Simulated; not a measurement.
Timings for CH7BGeSi: HF and r²SCAN

CH7BGeSi has 11 atoms, and is taken here as neutral and with spin multiplicity 1. A run at the r²SCAN-D4/def2-SVP level (113 basis functions) needed 1.2 s, on 2 threads of an Intel Xeon 6975P-C (Granite Rapids). Every run below took under ten seconds.

Neighbour distances include: B–Ge 2.23 Å, Si–C 1.92 Å, B–Si 1.90 Å, Ge–H 1.65 Å. Single points, run with an electronic-structure code. Each run used 2 threads of an Intel Xeon 6975P-C (Granite Rapids).

Method     Basis                     Energy (hartree)  HOMO–LUMO gap (eV)  Wall time  Notes
r²SCAN-D4  def2-SVP (113 functions)  −2433.09900       1.73                1.2 s      no search from other starts
HF         STO-3G (44 functions)     −2403.08952       –                   0.16 s

No cost ratio is given, since the runs differ in settings.

The r²SCAN-D4/def2-SVP run was launched with:
    dft run input.yaml --threads 2 --pin off --max-ram 4350MiB --events-out events.jsonl --progress --plain --runs-dir runs

Times are wall-clock times, each measured once on a shared host, where other jobs can slow it. The program was a development build of December 2026, and later builds may differ in speed. Unless noted, its times include a search for a lower state from other starts. Results belong to these settings; their convergence is not shown here.
